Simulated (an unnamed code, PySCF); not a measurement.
# C2H11B2N: results and run times by method

C2H11B2N has 16 atoms, and is taken here as neutral and with spin multiplicity 1. A run at the CCSD(T)/def2-SVP level (125 basis functions) finished in 20 s in the unnamed code, on 2 threads of an Arm Neoverse V1.

Neighbour distances include: B–N 1.57 Å, B–C 1.60 Å, B–B 1.96 Å, N–H 1.01 Å. Single points, run with the unnamed code. Each one ran with 2 threads of an Arm Neoverse V1.

| Method | Basis | Energy (hartree) | Correlation energy (hartree) | HOMO–LUMO gap (eV) | Dipole (D) | Wall time | Notes |
| --- | --- | --- | --- | --- | --- | --- | --- |
| PBE0 | def2-SVPD (188 functions) | −186.98575 | – | 8.78 | 2.51 | 7.2 s | also forces |
| MP2 | def2-TZVPP (309 functions) | −186.90073 | −0.82462 | – | – | 9.9 s | 5 frozen orbitals |
| CCSD(T) | def2-SVP (125 functions) | −186.63987 | −0.76560 | – | – | 20 s | 5 frozen orbitals |

No ratio to PBE0/def2-SVPD is drawn for MP2/def2-TZVPP or CCSD(T)/def2-SVP, since the runs differ in settings.

Another geometry was used too. Neighbour distances include: B–N 1.56 Å, B–C 1.59 to 1.60 Å, B–B 1.93 Å, N–H 1.01 Å. NMR calculations, run with PySCF 2.14.0 (with in-house routines). Settings: pcSseg-1 (140 functions); density fitting. Hardware for each run: 1 thread of an Arm Neoverse V2.

| Method | Mean C shielding (ppm) | Mean H shielding (ppm) | HOMO–LUMO gap (eV) |
| --- | --- | --- | --- |
| PBE | 175.4 | 30.58 | 7.11 |
| PBE0 | 179.7 | 30.67 | 9.37 |

Another geometry was used too. Neighbour distances include: B–N 1.55 to 1.56 Å, B–C 1.61 Å, B–B 1.96 Å, N–H 1.01 Å. Single point, computed with the unnamed code. Settings: def2-SVP (125 functions); no search from other starts. r²SCAN-D4 took 2.5 s on 2 threads of an Arm Neoverse V1. Result: energy −187.08651 hartree.

The CCSD(T)/def2-SVP run was launched with `dft run input.yaml --threads 2 --pin off --max-ram 4350MiB --events-out events.jsonl --progress --plain --runs-dir runs`.

Each time is the wall time of a single run on a host shared with other jobs, which makes it rough. The unnamed code was a development build of December 2026, and later builds may differ in speed. Unless noted, its times include a search for a lower state from other starts. The results hold for the settings shown, and need not be converged.
